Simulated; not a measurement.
# HfSi3: results and run times by method

HfSi3 has 4 atoms, and is taken here as neutral and with spin multiplicity 1. A run at the PBE0-D4/def2-TZVPD level (172 basis functions) needed 6.5 s, on 4 threads of an Arm Neoverse V1, building on an earlier run. Every run below took under ten seconds.

Neighbour distances: Hf–Si 2.46 to 2.52 Å, Si–Si 2.44 to 2.68 Å. Single points, computed with an electronic-structure code. Settings: def2-TZVPD (172 functions); no search from other starts; core potential; started from an earlier run. Each run used 4 threads of an Arm Neoverse V1.

| Method | Energy (hartree) | HOMO–LUMO gap (eV) | Wall time |
| --- | --- | --- | --- |
| PBE-D4 | −915.99303 | – | 2.6 s |
| r²SCAN-D4 | −916.31992 | – | 7.0 s |
| PBE0-D4 | −916.00941 | 1.29 | 6.5 s |

No ratio to PBE-D4 is drawn for r²SCAN-D4 or PBE0-D4, because of a start from an earlier run.

The PBE0-D4 run was launched with `dft run in.yaml --threads 4 --pin off --events-out ev --progress --plain --max-ram 3916MiB`.

Times are wall-clock times, each measured once on a host shared with other jobs, which makes it rough. The times of the program are those of a development build of December 2026. Results belong to these settings; their convergence is not shown here.
